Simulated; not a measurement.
# Timings for AlSi11O23: r²SCAN and HSE06

The system is a supercell of composition AlSi11O23 with a charge of +2 per cell. A run at the HSE06 level (35 atoms, 1×1×1 shifted k mesh) took 48 s, on one NVIDIA H100 GPU and 4 threads of an AMD EPYC 7R13 (Zen 3). Every run below took under a minute.

Cell: 35 atoms, edges of 9.902, 9.902 and 5.443 Å, angles of 90°, 90° and 120°, 13.20 Å³ per atom. Single points with forces, populations and analysis of states, computed with an electronic-structure code. Settings: a 1×1×1 shifted k mesh; spin-polarised; symmetry off.

| Method | Basis | Gap (eV) | Largest force (eV/Å) | Net moment (μB) | Wall time | Hardware |
| --- | --- | --- | --- | --- | --- | --- |
| r²SCAN | PAW, 500 eV | 0.11 | 0.300 | 1.00 | 39 s | 4 threads, AMD EPYC 7R13 (Zen 3) |
| HSE06 | PAW, 420 eV | 0.50 | 0.834 | 1.00 | 48 s | 1 × NVIDIA H100 + 4 threads, AMD EPYC 7R13 (Zen 3) |

No ratio is drawn from the two times, since the runs differ in hardware and settings. At one k point in this cell, the results of HSE06 may be off.

The HSE06 run was launched with `dft run in.yaml --threads 4 --pin off --max-ram 61750MiB --runs-dir r --events-out ev --progress --plain --backend cuda --devices 0, --max-vram 37GiB`.

Each time is the wall time of a single run on a shared host, where other jobs can slow it. Other jobs may have used the GPU too. The program was a development build of December 2026, and later builds may differ in speed. With spin, its times can include a search for a lower state. Gaps lie between the cell's highest filled and lowest empty level on the k mesh. The 1×1×1 mesh is coarse, and a denser one would cost more. Results belong to these settings; their convergence is not shown here.
